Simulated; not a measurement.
W31S65: results and run times by method

The system is a supercell of composition W31S65. A run at the HSE06 level (96 atoms, 1×1×1 shifted k mesh) finished in 76 s, on one NVIDIA H100 GPU and 5 threads of an AMD EPYC 7R13 (Zen 3), building on an earlier run. Every run below took under five minutes.

Cell: 96 atoms, edges of 12.508, 12.508 and 12.165 Å, angles of 90°, 90° and 120°, 17.17 Å³ per atom. Single points with forces, computed with an electronic-structure code. Settings: no spin polarisation. Each one ran with one NVIDIA H100 GPU and 5 threads of an AMD EPYC 7R13 (Zen 3).

Method  Basis                         k mesh         Gap (eV)  Largest force (eV/Å)  Wall time  Notes
PBE     PAW (an earlier set), 420 eV  2×2×2 shifted  0.63      0.101                 18 s       started from an earlier run; also populations and analysis of states
r²SCAN  PAW (an earlier set), 500 eV  1×1×1 shifted  0.69      0.308                 16 s
HSE06   PAW (an earlier set), 420 eV  1×1×1 shifted  –         0.574                 76 s       started from an earlier run; also populations and analysis of states

No ratio to PBE is drawn for r²SCAN or HSE06, since the runs differ in settings. At one k point in this cell, the results of HSE06 may be off.

Each time is the wall time of a single run on a shared host, where other jobs can slow it. Other jobs may have used the GPU too. The program was a development build of December 2026, and later builds may differ in speed. Gaps lie between the cell's highest filled and lowest empty level on the k mesh. Results belong to these settings; their convergence is not shown here.
